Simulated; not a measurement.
What PBE and HSE06 cost for ZnTe

The system is a periodic cell of composition ZnTe. A run at the HSE06 level (32 atoms, 1×1×1 shifted k mesh) needed 2.0 min, on 8 threads of an Arm Neoverse V2. Every run below took under five minutes.

Cell: 32 atoms, space group F-43m, edges of 10.593 Å, angles of 109.5°, 28.60 Å³ per atom. Single points with forces, run with an electronic-structure code. Settings: no spin polarisation. Hardware for each run: 8 threads of an Arm Neoverse V2.

Method  Basis                         k mesh         Gap (eV)  Wall time
PBE     PAW (an earlier set), 420 eV  2×2×2 shifted  2.57      20 s
r²SCAN  PAW (an earlier set), 500 eV  1×1×1 shifted  3.06      17 s
HSE06   PAW (an earlier set), 420 eV  1×1×1 shifted  –         2.0 min

No ratio to PBE is drawn for r²SCAN or HSE06, since the runs differ in settings. At one k point in this cell, the results of HSE06 may be off.

The HSE06 run was launched with:
    dft run input.yaml --threads 8 --pin off --max-ram 18841MiB --backend cpu --events-out ev --progress --plain --runs-dir out

Times are wall-clock times, each measured once on a shared host, where other jobs can slow it. The program was a development build of December 2026, and later builds may differ in speed. Gaps are read on the k mesh, which can miss the band edges. The 1×1×1 mesh is coarse, and a denser one would cost more. The results hold for the settings shown, and need not be converged.
